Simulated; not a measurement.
# Timings for Mg2Si3: PBE and r²SCAN

The system is a crystal of composition Mg2Si3. A run at the r²SCAN level (10 atoms, 6×6×6 k mesh) finished in 5.9 min, on 1 thread of an Arm Neoverse V1. Every run below took under ten minutes.

Cell: 10 atoms, space group C2/c, edges of 5.418, 5.418 and 7.058 Å, angles of 108.6°, 108.6° and 66.5°, 17.57 Å³ per atom. Single points with forces, stress, bands on a path, DOS, Bader charges and populations, computed with an electronic-structure code. Settings: a 6×6×6 k mesh; no spin polarisation. Each one ran with 1 thread of an Arm Neoverse V1.
- PBE (plane waves to 420 eV with PAW; also fields on a grid): 4.3 min; no gap, pressure 0.0 GPa, largest force 0.005 eV/Å
- r²SCAN (plane waves to 500 eV with PAW): 5.9 min; no gap, pressure −1.4 GPa, largest force 0.055 eV/Å

No cost ratio is given, since the runs differ in settings.

The r²SCAN run was launched with `dft run input.yaml --threads 1 --pin off --max-ram 2560MiB --backend cpu --events-out ev --progress --plain --runs-dir out`.

Times are wall-clock times, each measured once on a host shared with other jobs, which makes it rough. The program was a development build of December 2026, and later builds may differ in speed. Results belong to these settings; their convergence is not shown here.
